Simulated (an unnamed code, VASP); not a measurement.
# What r²SCAN cost for Co8

The system is a supercell of composition Co8. A relaxation of the atoms and part of the cell at the r²SCAN+rVV10 level (8 atoms, 27×27×6 k mesh) took 2.3 min in the unnamed code, on 6 threads of an AMD EPYC 9R45 (Zen 5).

Starting cell: 8 atoms, edges of 2.468, 2.468 and 15.935 Å, angles of 90°, 90° and 120°, 10.51 Å³ per atom. Relaxation of the atoms and part of the cell, run with the unnamed code. Further output: populations and fields on a grid. Settings: plane waves to 500 eV with PAW (an earlier set); a 27×27×6 k mesh; spin-polarised. r²SCAN+rVV10 took 2.3 min on 6 threads of an AMD EPYC 9R45 (Zen 5). Result: relaxed volume 10.54 Å³/atom, no gap, net moment 13.94 μB.

Another structure of this composition: 8 atoms, edges of 2.429, 2.429 and 15.617 Å, angles of 90°, 90° and 120°, 9.97 Å³ per atom. Single point with forces, stress, populations and fields on a grid, run with VASP 6.6.1. Settings: plane waves to 520 eV with PAW (Co); a 24×24×5 k mesh; spin-polarised; LDA. Result: no gap, pressure 0.0 GPa, net moment 11.95 μB.

The r²SCAN+rVV10 run was launched with `dft run input.yaml --threads 6 --pin off --max-ram 18432MiB --backend cpu --events-out ev --progress --plain --runs-dir out`.

Times are wall-clock times, each measured once on a shared host, where other jobs can slow it. The times of the unnamed code are those of a development build of December 2026. With spin, its times can include a search for a lower state. Some runs may not have reached the lowest state. The results hold for the settings shown, and need not be converged.
